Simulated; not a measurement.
# Ge127P at 2 levels of theory: results, times and hardware

The system is a supercell of composition Ge127P with a charge of +2 per cell. A run at the r²SCAN level (128 atoms, 1×1×1 shifted k mesh) needed 28 s, on one NVIDIA GB200 GPU and 8 threads of an Arm Neoverse V2.

Cell: 128 atoms, edges of 16.053 Å, angles of 60°, 22.85 Å³ per atom. Single point with forces, populations and analysis of states, computed with an electronic-structure code. Settings: plane waves to 500 eV with PAW; a 1×1×1 shifted k mesh; spin-polarised; symmetry off. r²SCAN took 28 s on one NVIDIA GB200 GPU and 8 threads of an Arm Neoverse V2. Result: no gap, largest force 0.055 eV/Å.

Starting cell: 128 atoms, edges of 16.053 Å, angles of 60°, 22.85 Å³ per atom. Its atoms' positions may differ from those above. Relaxation of the atoms, computed with an electronic-structure code. Further output: populations. Settings: plane waves to 420 eV with PAW; a 1×1×1 shifted k mesh; spin-polarised; symmetry off. PBEsol took 14 s on one NVIDIA GB200 GPU and 8 threads of an Arm Neoverse V2. Result: no gap.

The r²SCAN run was launched with `dft run in.yaml --threads 8 --pin off --max-ram 118750MiB --runs-dir r --events-out ev --progress --plain --backend cuda --devices 0, --max-vram 170GiB`.

Each time is the wall time of a single run on a shared host, where other jobs can slow it. Other jobs may have used the GPU too. The times of the program are those of a development build of December 2026. With spin, its times can include a search for a lower state. The 1×1×1 mesh is coarse, and a denser one would cost more. Some runs may not have reached the lowest state. The results hold for the settings shown, and need not be converged.
